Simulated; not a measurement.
# Si2NH6: results and run times by method

Si2NH6 has 9 atoms, and is taken here with a charge of +1 and with spin multiplicity 1. A run at the CCSD(T)/def2-TZVPP level (199 basis functions) took 67 s, on 2 threads of an Arm Neoverse N1. Every run below took under five minutes.

Neighbour distances: Si–Si 2.19 Å, Si–N 1.92 Å, Si–H 1.48 Å, N–H 1.02 Å. Single points, computed with an electronic-structure code. Settings: def2-TZVPP (199 functions). Each one ran with 2 threads of an Arm Neoverse N1.
- PBE-D4: 3.6 s; energy −636.72838 hartree
- r²SCAN-D4: 7.0 s; energy −637.00566 hartree
- B3LYP-D4: 4.5 s; energy −637.14904 hartree
- PBE0-D4: 5.0 s; energy −636.78545 hartree, HOMO–LUMO gap 3.83 eV
- ωB97M-V: 15 s; energy −637.01007 hartree
- CCSD(T) (11 frozen orbitals): 67 s; energy −636.08993 hartree, correlation energy −0.51998 hartree

With matching settings and hardware, r²SCAN-D4 took about 1.9 times as long as PBE-D4, ωB97M-V about 4.2 times and CCSD(T) about 18 times.

The CCSD(T) run was launched with `dft run in.yaml --threads 2 --pin off --events-out ev --progress --plain --max-ram 4352MiB`.

Each time is the wall time of a single run on a shared host, where other jobs can slow it. The times of the program are those of a development build of December 2026. Unless noted, its times include a search for a lower state from other starts. Results belong to these settings; their convergence is not shown here.
